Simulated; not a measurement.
# The cost of calculations on C3H8N2

C3H8N2 (SMILES C=NCCN) has 13 atoms, and is taken here as neutral and with spin multiplicity 1. A run at the CCSD(T)/def2-SVP level (110 basis functions) finished in 14 s, on 2 threads of an Arm Neoverse V1. Every run below took under a minute.

Neighbour distances: C–N 1.27 to 1.45 Å, C–C 1.54 Å, N–H 1.02 Å, C–H 1.10 to 1.11 Å. Single points, computed with an electronic-structure code. Hardware for each run: 2 threads of an Arm Neoverse V1.

| Method | Basis | Energy (hartree) | Correlation energy (hartree) | Wall time | Notes |
| --- | --- | --- | --- | --- | --- |
| MP2 | def2-TZVPP (267 functions) | −228.13924 | −0.92718 | 7.8 s | 5 frozen orbitals |
| CCSD(T) | def2-SVP (110 functions) | −227.78783 | −0.83454 | 14 s | 5 frozen orbitals |

No ratio is drawn from the two times, since the runs differ in settings.

Another geometry was used too. Neighbour distances: C–N 1.25 to 1.44 Å, C–C 1.55 Å, N–H 1.01 to 1.02 Å, C–H 1.08 to 1.10 Å. Single point, run with an electronic-structure code. Settings: def2-SVP (110 functions); no search from other starts. r²SCAN-D4 took 2.2 s on 2 threads of an Arm Neoverse V1. Result: energy −228.29019 hartree.

The CCSD(T)/def2-SVP run was launched with `dft run input.yaml --threads 2 --pin off --max-ram 4350MiB --events-out events.jsonl --progress --plain --runs-dir runs`.

Each time is the wall time of a single run on a host shared with other jobs, which makes it rough. The times of the program are those of a development build of December 2026. Unless noted, its times include a search for a lower state from other starts. Results belong to these settings; their convergence is not shown here.
